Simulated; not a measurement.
# C3H11PSi at 11 levels of theory: results, times and hardware

C3H11PSi (SMILES C[Si](C)(C)P) has 16 atoms, and is taken here as neutral and with spin multiplicity 1. A run at the CCSD(T)/def2-TZVPP level (331 basis functions) needed 16 min, on 4 threads of an Arm Neoverse V2.

Neighbour distances: Si–P 2.27 Å, Si–C 1.87 Å, P–H 1.42 Å, C–H 1.09 Å. Single points, run with an electronic-structure code. Hardware for each run: 4 threads of an Arm Neoverse V2.

| Method | Basis | Energy (hartree) | Correlation energy (hartree) | HOMO–LUMO gap (eV) | Dipole (D) | Wall time | Notes |
| --- | --- | --- | --- | --- | --- | --- | --- |
| LDA | def2-TZVPP (331 functions) | −748.29500 | – | 5.61 | – | 1.8 s |  |
| revPBE-D4 | def2-TZVPP (331 functions) | −751.76782 | – | 5.78 | – | 2.9 s |  |
| B97M-V | def2-TZVPP (331 functions) | −751.74129 | – | 6.14 | – | 11 s |  |
| r²SCAN-D4 | def2-TZVPP (331 functions) | −751.76858 | – | 6.27 | 1.55 | 6.5 s | also forces |
| BHLYP-D4 | def2-TZVPP (331 functions) | −751.82779 | – | 9.20 | – | 4.4 s |  |
| HSE06-D4 | def2-TZVPP (331 functions) | −751.48002 | – | 6.83 | – | 4.6 s |  |
| PBE0-D4 | def2-TZVPP (331 functions) | −751.50272 | – | 7.60 | – | 4.2 s |  |
| B2PLYP | def2-TZVPP (331 functions) | −751.52432 | – | – | – | 8.0 s | 13 frozen orbitals |
| MP2 | def2-QZVPP (641 functions) | −750.69002 | −0.87907 | – | – | 38 s | 13 frozen orbitals |
| RPA@PBE | def2-TZVPP (331 functions) | −751.18093 | −1.45154 | – | – | 7.5 s | 13 frozen orbitals |
| CCSD(T) | def2-TZVPP (331 functions) | −750.71912 | −0.93268 | – | – | 16 min | 13 frozen orbitals |

With matching settings and hardware, B2PLYP/def2-TZVPP took about 4.6 times as long as LDA/def2-TZVPP, RPA@PBE/def2-TZVPP about 4.3 times and CCSD(T)/def2-TZVPP about 550 times. No ratio to LDA/def2-TZVPP is drawn for r²SCAN-D4/def2-TZVPP or MP2/def2-QZVPP, since the runs differ in settings.

The CCSD(T)/def2-TZVPP run was launched with `dft run in.yaml --threads 4 --pin off --events-out ev --progress --plain --max-ram 11315MiB`.

Times are wall-clock times, each measured once on a shared host, where other jobs can slow it. The times of the program are those of a development build of December 2026. Unless noted, its times include a search for a lower state from other starts. The results hold for the settings shown, and need not be converged.
